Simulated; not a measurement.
# How long does CCSD(T) take for CH8AlNSi2?

CH8AlNSi2 (SMILES C=N[SiH2][AlH][SiH3]) has 13 atoms, and is taken here as neutral and with spin multiplicity 1. A run at the CCSD(T)/def2-TZVPP level (300 basis functions) needed 4.3 min, on 4 threads of an Arm Neoverse V1. Every run below took under five minutes.

Neighbour distances include: Al–Si 2.46 Å, Si–N 1.75 Å, C–N 1.26 Å, Si–H 1.49 to 1.50 Å. Single points, computed with an electronic-structure code. Each run used 4 threads of an Arm Neoverse V1.

| Method | Basis | Energy (hartree) | Correlation energy (hartree) | HOMO–LUMO gap (eV) | Dipole (D) | Wall time | Notes |
| --- | --- | --- | --- | --- | --- | --- | --- |
| PBE-D4 | def2-TZVPP (300 functions) | −918.55430 | – | 2.65 | 1.06 | 3.8 s | also forces |
| r²SCAN-D4 | def2-TZVPP (300 functions) | −918.97225 | – | 3.12 | 1.13 | 7.5 s | also forces |
| PBE0-D4 | def2-TZVPP (300 functions) | −918.64275 | – | 4.76 | – | 5.0 s |  |
| ωB97M-V | def2-TZVPP (300 functions) | −918.99184 | – | 8.32 | 1.23 | 18 s | also forces |
| ωB97X-V | def2-TZVPP (300 functions) | −918.94964 | – | 8.84 | – | 13 s |  |
| B2PLYP | def2-TZVPP (300 functions) | −918.66598 | – | – | – | 8.5 s | 17 frozen orbitals |
| MP2 | def2-QZVPP (564 functions) | −917.55774 | −0.73236 | – | – | 37 s | 17 frozen orbitals |
| CCSD(T) | def2-TZVPP (300 functions) | −917.58127 | −0.78499 | – | – | 4.3 min | 17 frozen orbitals |

With matching settings and hardware, r²SCAN-D4/def2-TZVPP took about 2.0 times as long as PBE-D4/def2-TZVPP, and ωB97M-V/def2-TZVPP about 4.7 times. No ratio to PBE-D4/def2-TZVPP is drawn for the other higher levels, since the runs differ in settings.

The CCSD(T)/def2-TZVPP run was launched with `dft run in.yaml --threads 4 --pin off --events-out ev --progress --plain --max-ram 10444MiB`.

Each time is the wall time of a single run on a shared host, where other jobs can slow it. The times of the program are those of a development build of December 2026. Unless noted, its times include a search for a lower state from other starts. Results belong to these settings; their convergence is not shown here.
